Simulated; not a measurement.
# The cost of calculations on CHNSi2

CHNSi2 (SMILES N#C[SiH]=[Si]) has 5 atoms, and is taken here as neutral and with spin multiplicity 1. A run at the r²SCAN-D4/def2-SVP level (69 basis functions) finished in 0.93 s, on 1 thread of an Intel Xeon 6975P-C (Granite Rapids).

Neighbour distances: Si–Si 2.18 Å, Si–C 1.86 Å, C–N 1.15 Å, Si–H 1.48 Å. Single points, computed with an electronic-structure code. Each one ran with 1 thread of an Intel Xeon 6975P-C (Granite Rapids).

| Method | Basis | Energy (hartree) | HOMO–LUMO gap (eV) | Wall time | Notes |
| --- | --- | --- | --- | --- | --- |
| r²SCAN-D4 | def2-SVP (69 functions) | −671.96096 | 1.19 | 0.93 s | no search from other starts |
| HF | STO-3G (29 functions) | −662.76309 | – | 0.10 s |  |

No cost ratio is given, since the runs differ in settings.

The r²SCAN-D4/def2-SVP run was launched with `dft run input.yaml --threads 1 --pin off --max-ram 2610MiB --events-out events.jsonl --progress --plain --runs-dir runs`.

Each time is the wall time of a single run on a shared host, where other jobs can slow it. The times of the program are those of a development build of December 2026. Unless noted, its times include a search for a lower state from other starts. The results hold for the settings shown, and need not be converged.
